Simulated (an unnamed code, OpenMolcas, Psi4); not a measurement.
# The cost of calculations on CH5FOSi

CH5FOSi has 9 atoms, and is taken here with a charge of +1 and with spin multiplicity 2. A run at the CCSD(T)/def2-SVP level (85 basis functions) finished in 2.1 min in the unnamed code, on 1 thread of an Arm Neoverse V2. Every run below took under five minutes.

Neighbour distances include: Si–F 1.60 Å, Si–O 1.62 Å, C–O 1.41 Å, Si–H 1.47 to 1.48 Å. Single points, run with the unnamed code. Settings: def2-SVP (85 functions); unrestricted. Hardware for each run: 1 thread of an Arm Neoverse V2.

| Method | Energy (hartree) | Correlation energy (hartree) | Wall time | Notes |
| --- | --- | --- | --- | --- |
| PBE | −504.71616 | – | 21 s |  |
| SVWN5 | −502.38002 | – | 9.3 s |  |
| r²SCAN | −504.96397 | – | 35 s |  |
| HF | −503.46100 | – | 8.7 s |  |
| B3LYP | −505.11352 | – | 20 s |  |
| HSE06 | −504.72416 | – | 27 s |  |
| PBE0 | −504.73990 | – | 26 s |  |
| PBE-QIDH | −504.55276 | – | 29 s | 8 frozen orbitals |
| MP2 | −504.02410 | −0.56310 | 7.8 s | 8 frozen orbitals |
| RPA@PBE | −504.37188 | −0.99812 | 35 s | 8 frozen orbitals |
| CCSD(T) | −504.08820 | −0.62720 | 2.1 min | 8 frozen orbitals |

No ratio to PBE is drawn for the higher levels, because of different settings or searches for a lower state. MP2 gives 90 % of the correlation energy of CCSD(T).

The geometry is the same as above. Single points, computed with Psi4 1.11. Settings: def2-SVP (85 functions); unrestricted.

| Method | Energy (hartree) | Correlation energy (hartree) | Hardware | Notes |
| --- | --- | --- | --- | --- |
| PBE | −504.71616 | – | 1 thread, AMD EPYC 7R43 (Zen 3) | also forces |
| r²SCAN | −504.96395 | – | 1 thread, Intel Xeon Platinum 8259CL (Cascade Lake) | also forces |
| B3LYP | −505.11352 | – | 1 thread, Intel Xeon Platinum 8259CL (Cascade Lake) | also forces |
| B2PLYP | −504.76825 | – | 1 thread, AMD EPYC 7R43 (Zen 3) | 8 frozen orbitals; density fitting for correlation |
| MP2 | −504.02410 | −0.56310 | 1 thread, Intel Xeon Platinum 8375C (Ice Lake) | 8 frozen orbitals |
| MP3 | −504.05705 | −0.59605 | 1 thread, Intel Xeon Platinum 8259CL (Cascade Lake) | 8 frozen orbitals |
| CCSD | −504.07479 | −0.61380 | 1 thread, Intel Xeon Platinum 8375C (Ice Lake) | 8 frozen orbitals |

MP2 gives 92 % of the correlation energy of CCSD. The T1 diagnostic reaches 0.048, so coupled cluster is less dependable here than usual.

The geometry is the same as above. Single points, computed with OpenMolcas 26.06. Settings: def2-SVP (85 functions). Each one ran with 1 thread of an Intel Xeon Platinum 8259CL (Cascade Lake).

| Method | Energy (hartree) | Notes |
| --- | --- | --- |
| PBE | −504.71616 | unrestricted |
| r²SCAN | −504.96397 | unrestricted |
| HF | −503.46100 | unrestricted |
| B3LYP | −505.11352 | unrestricted |
| CCSD(T) | −504.08823 | 8 frozen orbitals; restricted open-shell |

The CCSD(T) (unnamed code) run was launched with `dft run job.yaml --threads 1 --pin off --max-ram 3480MiB --events-out events.jsonl --progress --plain --runs-dir runs`.

Times are wall-clock times, each measured once on a shared host, where other jobs can slow it. The unnamed code was a development build of December 2026, and later builds may differ in speed. Unless noted, its times include a search for a lower state from other starts. The results hold for the settings shown, and need not be converged.
